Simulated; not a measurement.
# The cost of calculations on CH7NO2Si

CH7NO2Si (SMILES N[SiH2]C(O)O) has 12 atoms, and is taken here as neutral and with spin multiplicity 1. A run at the CCSD(T)/def2-TZVPP level (264 basis functions) finished in 3.2 min, on 4 threads of an Arm Neoverse V2. Every run below took under five minutes.

Neighbour distances include: Si–N 1.73 Å, Si–C 1.90 Å, C–O 1.40 to 1.41 Å, Si–H 1.49 Å. Single points, computed with an electronic-structure code. Each run used 4 threads of an Arm Neoverse V2.

| Method | Basis | Energy (hartree) | Correlation energy (hartree) | HOMO–LUMO gap (eV) | Dipole (D) | Wall time | Notes |
| --- | --- | --- | --- | --- | --- | --- | --- |
| LDA | def2-TZVPP (264 functions) | −534.07938 | – | 5.36 | – | 1.2 s |  |
| revPBE-D4 | def2-TZVPP (264 functions) | −537.03308 | – | 5.47 | – | 1.9 s |  |
| B97M-V | def2-TZVPP (264 functions) | −537.01512 | – | 6.05 | – | 8.5 s |  |
| r²SCAN-D4 | def2-TZVPP (264 functions) | −536.99516 | – | 6.25 | 1.47 | 4.6 s | also forces |
| HSE06-D4 | def2-TZVPP (264 functions) | −536.74201 | – | 6.95 | – | 3.1 s |  |
| PBE0-D4 | def2-TZVPP (264 functions) | −536.76113 | – | 7.72 | – | 2.7 s |  |
| r²SCANh-D4 | def2-TZVPP (264 functions) | −536.97959 | – | 7.06 | – | 4.7 s |  |
| PBE-QIDH | def2-TZVPP (264 functions) | −536.63728 | – | – | – | 5.5 s | 9 frozen orbitals |
| MP2 | def2-QZVPP (508 functions) | −536.27935 | −1.07003 | – | – | 25 s | 9 frozen orbitals |
| RPA@PBE | def2-TZVPP (264 functions) | −536.72102 | −1.59557 | – | – | 6.0 s | 9 frozen orbitals |
| CCSD(T) | def2-TZVPP (264 functions) | −536.25625 | −1.06783 | – | – | 3.2 min | 9 frozen orbitals |

With matching settings and hardware, PBE-QIDH/def2-TZVPP took about 4.4 times as long as LDA/def2-TZVPP, RPA@PBE/def2-TZVPP about 4.8 times and CCSD(T)/def2-TZVPP about 150 times. No ratio to LDA/def2-TZVPP is drawn for r²SCAN-D4/def2-TZVPP or MP2/def2-QZVPP, since the runs differ in settings.

The CCSD(T)/def2-TZVPP run was launched with `dft run in.yaml --threads 4 --pin off --events-out ev --progress --plain --max-ram 10444MiB`.

Times are wall-clock times, each measured once on a host shared with other jobs, which makes it rough. The program was a development build of December 2026, and later builds may differ in speed. Unless noted, its times include a search for a lower state from other starts. Results belong to these settings; their convergence is not shown here.
